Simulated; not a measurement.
# C3H7FOSi2 at 3 levels of theory: results, times and hardware

C3H7FOSi2 (SMILES CC#C[SiH2]O[SiH2]F) has 14 atoms, and is taken here as neutral and with spin multiplicity 1. A run at the CCSD(T)/def2-SVP level (141 basis functions) needed 22 s, on 4 threads of an Arm Neoverse V1. Every run below took under a minute.

Neighbour distances include: Si–F 1.62 Å, Si–O 1.64 to 1.67 Å, Si–C 1.82 Å, C–C 1.22 to 1.45 Å. Single points, run with an electronic-structure code. Each run used 4 threads of an Arm Neoverse V1.
- MP2 (def2-TZVPP, 337 functions; 15 frozen orbitals): 7.8 s; energy −871.32123 hartree, correlation energy −1.19410 hartree
- CCSD(T) (def2-SVP, 141 functions; 15 frozen orbitals): 22 s; energy −870.58400 hartree, correlation energy −1.03083 hartree

No cost ratio is given, since the runs differ in settings.

Another geometry was used too. Neighbour distances include: Si–F 1.61 Å, Si–O 1.60 to 1.63 Å, Si–C 1.85 Å, C–C 1.21 to 1.45 Å. Single point, computed with an electronic-structure code. Settings: def2-SVP (141 functions); no search from other starts. r²SCAN-D4 took 1.6 s on 4 threads of an Arm Neoverse V1. Result: energy −872.05875 hartree.

The CCSD(T)/def2-SVP run was launched with `dft run input.yaml --threads 4 --pin off --max-ram 7830MiB --events-out events.jsonl --progress --plain --runs-dir runs`.

Times are wall-clock times, each measured once on a shared host, where other jobs can slow it. The program was a development build of December 2026, and later builds may differ in speed. Unless noted, its times include a search for a lower state from other starts. Results belong to these settings; their convergence is not shown here.
